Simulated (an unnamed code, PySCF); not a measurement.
# How long does PBE0 take for C4H7O?

C4H7O has 12 atoms, and is taken here with a charge of −1 and with spin multiplicity 1. A run at the PBE0-D4/def2-SVPD level (159 basis functions) needed 2.8 s in the unnamed code, on 4 threads of an Intel Xeon at 2.5 GHz (Skylake/Cascade Lake).

Neighbour distances: C–O 1.31 Å, C–C 1.33 to 1.57 Å, C–H 1.09 to 1.14 Å. Single points, computed with the unnamed code. Hardware for each run: 4 threads of an Intel Xeon at 2.5 GHz (Skylake/Cascade Lake).

| Method | Basis | Energy (hartree) | Wall time | Notes |
| --- | --- | --- | --- | --- |
| LDA | def2-TZVPPD | −229.90793 | 4.0 s |  |
| PBE-D4 | def2-TZVPPD | −231.63452 | 6.2 s |  |
| r²SCAN-D4 | def2-TZVPPD | −231.78258 | 9.2 s |  |
| B3LYP-D4 | def2-TZVPPD | −231.94214 | 7.7 s |  |
| PBE0-D4 | def2-SVPD (159 functions) | −231.40061 | 2.8 s |  |
| ωB97M-V | def2-TZVPPD | −231.80856 | 18 s |  |
| B2PLYP | def2-TZVPPD | −231.72032 | 18 s | 5 frozen orbitals |

On like hardware and at like settings, r²SCAN-D4/def2-TZVPPD took about 1.5 times as long as PBE-D4/def2-TZVPPD, ωB97M-V/def2-TZVPPD about 2.8 times and B2PLYP/def2-TZVPPD about 3.0 times. No ratio to PBE-D4/def2-TZVPPD is drawn for PBE0-D4/def2-SVPD, since the runs differ in settings.

Another geometry was used too. Neighbour distances: C–O 1.29 Å, C–C 1.33 to 1.63 Å, C–H 1.08 to 1.14 Å. TDDFT calculations with polarisability, run with PySCF 2.14.0 (with in-house routines). Settings: def2-SVPD (159 functions); density fitting.

| Method | Lowest singlet excitation (eV) | HOMO–LUMO gap (eV) | Notes |
| --- | --- | --- | --- |
| OLYP | 2.11 | 2.10 | 6 singlets |
| PBE0 | 3.20 | 4.23 | 6 singlets and 2 triplets; also fields on a grid |

The PBE0-D4/def2-SVPD run was launched with `dft run input.yaml --threads 4 --pin off --max-ram 10240MiB --backend cpu --events-out ev --progress --plain --runs-dir out`.

Times are wall-clock times, each measured once on a host shared with other jobs, which makes it rough. The times of the unnamed code are those of a development build of December 2026. Unless noted, its times include a search for a lower state from other starts. The results hold for the settings shown, and need not be converged.
